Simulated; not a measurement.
# PbS2 at 3 levels of theory: results, times and hardware

PbS2 has 3 atoms, and is taken here as neutral and with spin multiplicity 3, which need not be its ground state. A run at the PBE0-D4/def2-TZVPD level (148 basis functions) took 7.5 s, on 4 threads of an Arm Neoverse V2. Every run below took under a minute.

Neighbour distances: Pb–S 2.43 Å. Single points, computed with an electronic-structure code. Settings: def2-TZVPD (148 functions); unrestricted; no search from other starts; core potential. Each run used 4 threads of an Arm Neoverse V2.

| Method | Energy (hartree) | Wall time | Notes |
| --- | --- | --- | --- |
| PBE-D4 | −988.97575 | 4.6 s | started from an earlier run |
| r²SCAN-D4 | −989.31053 | 13 s | started from an earlier run |
| PBE0-D4 | −988.99329 | 7.5 s |  |

No ratio to PBE-D4 is drawn for r²SCAN-D4 or PBE0-D4, because of different settings or a start from an earlier run.

The PBE0-D4 run was launched with `dft run in.yaml --threads 4 --pin off --events-out ev --progress --plain --max-ram 3916MiB`.

Each time is the wall time of a single run on a shared host, where other jobs can slow it. The times of the program are those of a development build of December 2026. Results belong to these settings; their convergence is not shown here.
